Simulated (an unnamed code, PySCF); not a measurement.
C3H6BF2N at 5 levels of theory: results, times and hardware

C3H6BF2N (SMILES [H]N=CCCB(F)F) has 13 atoms, and is taken here as neutral and with spin multiplicity 1. A run at the MP2/def2-TZVPP level (301 basis functions) took 16 s in the unnamed code, on 2 threads of an Intel Xeon at 2.7 GHz.

Neighbour distances include: B–F 1.32 Å, C–N 1.27 Å, C–C 1.50 to 1.53 Å, B–C 1.56 Å. NMR calculations, run with PySCF 2.14.0 (with in-house routines). Settings: density fitting. Each run used 1 thread of an Arm Neoverse V2.

Method  Basis                     Mean C shielding (ppm)  Mean H shielding (ppm)  HOMO–LUMO gap (eV)  Notes
KT2     pcSseg-2 (336 functions)  106.4                   27.27                   4.93
PBE0    pcSseg-1 (149 functions)  106.4                   27.24                   7.60                continuum solvent, methanol

Neighbour distances include: B–F 1.32 Å, C–N 1.27 Å, C–C 1.50 to 1.53 Å, B–C 1.56 Å. Single points, run with the unnamed code. Each run used 2 threads of an Intel Xeon at 2.7 GHz.

Method   Basis                       Energy (hartree)  Correlation energy (hartree)  Wall time  Notes
MP2      def2-TZVPP (301 functions)  −396.68642        −1.28914                      16 s       7 frozen orbitals
CCSD(T)  def2-SVP (128 functions)    −396.02325        −1.09845                      38 s       7 frozen orbitals

No ratio is drawn from the two times, since the runs differ in settings.

Another geometry was used too. Neighbour distances include: B–F 1.32 Å, C–N 1.25 Å, C–C 1.50 to 1.54 Å, B–C 1.58 Å. Single point, run with the unnamed code. Settings: def2-SVP (128 functions); no search from other starts. r²SCAN-D4 took 2.0 s on 2 threads of an Intel Xeon at 2.7 GHz. Result: energy −396.82274 hartree.

The MP2/def2-TZVPP run was launched with:
    dft run input.yaml --threads 2 --pin off --max-ram 4350MiB --events-out events.jsonl --progress --plain --runs-dir runs

Times are wall-clock times, each measured once on a host shared with other jobs, which makes it rough. The times of the unnamed code are those of a development build of December 2026. Unless noted, its times include a search for a lower state from other starts. Results belong to these settings; their convergence is not shown here.
